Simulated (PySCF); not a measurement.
C4H8O2: results and run times by method

C4H8O2 has 14 atoms, and is taken here as neutral and with spin multiplicity 1. A run at the CCSD(T)/def2-SVP level (124 basis functions) finished in 79 s in PySCF, on 2 threads of an Intel Xeon 6975P-C (Granite Rapids). Every run below took under five minutes.

Neighbour distances: C–O 1.25 to 1.26 Å, C–C 1.40 to 1.48 Å, C–H 1.08 to 1.30 Å. No bond of normal length joins CHO2 and C3H7, which come within 1.32 Å. The geometry comes from a search for a transition state. Single points, computed with PySCF 2.14.0. Settings: density fitting. Hardware for each run: 2 threads of an Intel Xeon 6975P-C (Granite Rapids).

Method     Basis                       Energy (hartree)  Correlation energy (hartree)  HOMO–LUMO gap (eV)  Dipole (D)  Wall time  Notes
PBE-D4     def2-TZVPP (298 functions)  −307.39945        –                             3.41                2.32        21 s
SVWN5      def2-TZVPP (298 functions)  −305.23093        –                             3.39                2.31        16 s
r²SCAN-D4  def2-TZVPP (298 functions)  −307.58991        –                             3.84                2.45        39 s
B3LYP-D4   def2-TZVPP (298 functions)  −307.77638        –                             5.20                2.55        17 s
PBE0-D4    def2-TZVPP (298 functions)  −307.40479        –                             5.64                2.56        16 s
ωB97M-V    def2-TZVPP (298 functions)  −307.62063        –                             9.99                2.67        92 s
B2PLYP     def2-TZVPP (298 functions)  −307.50607        –                             –                   –           16 s       6 frozen orbitals
MP2        def2-TZVPP (298 functions)  −307.05477        −1.16193                      –                   –           3.9 s      6 frozen orbitals
CCSD(T)    def2-SVP (124 functions)    −306.55368        −1.01863                      –                   –           79 s       6 frozen orbitals

On like hardware and at like settings, ωB97M-V/def2-TZVPP took about 4.3 times as long as PBE-D4/def2-TZVPP, B2PLYP/def2-TZVPP about 0.76 times and MP2/def2-TZVPP about 0.18 times. A ratio under one can come from fewer iterations or a quieter host. No ratio to PBE-D4/def2-TZVPP is drawn for CCSD(T)/def2-SVP, since the runs differ in settings.

The CCSD(T)/def2-SVP run was launched with:
    python input.py

Times are wall-clock times, each measured once on a shared host, where other jobs can slow it. The results hold for the settings shown, and need not be converged.
